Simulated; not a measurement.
AlSiTe3: results and run times by method

The system is a crystal of composition AlSiTe3. A relaxation of cell and atoms at the r²SCAN+rVV10 level (10 atoms, 4×4×4 k mesh) took 41 s, on 4 threads of an Arm Neoverse V1.

Starting cell: 10 atoms, space group Pm-3m, edges of 7.369 Å, angles of 60°, 28.29 Å³ per atom. Relaxation of cell and atoms, computed with an electronic-structure code. Further output: fields on a grid. Settings: plane waves to 500 eV with PAW; a 4×4×4 k mesh; no spin polarisation. r²SCAN+rVV10 took 41 s on 4 threads of an Arm Neoverse V1. Result: relaxed volume 29.23 Å³/atom, no gap.

Starting cell: 10 atoms, space group Fm-3m, edges of 7.555 Å, angles of 60°, 30.49 Å³ per atom. Relaxation of cell and atoms, run with an electronic-structure code. Settings: plane waves to 420 eV with PAW; a 4×4×4 k mesh; no spin polarisation. PBEsol took 18 s on 4 threads of an Arm Neoverse V1. Result: relaxed volume 28.29 Å³/atom, no gap.

The r²SCAN+rVV10 run was launched with:
    dft run input.yaml --threads 4 --pin off --max-ram 4608MiB --backend cpu --events-out ev --progress --plain --runs-dir out

Times are wall-clock times, each measured once on a shared host, where other jobs can slow it. The program was a development build of December 2026, and later builds may differ in speed. The results hold for the settings shown, and need not be converged.
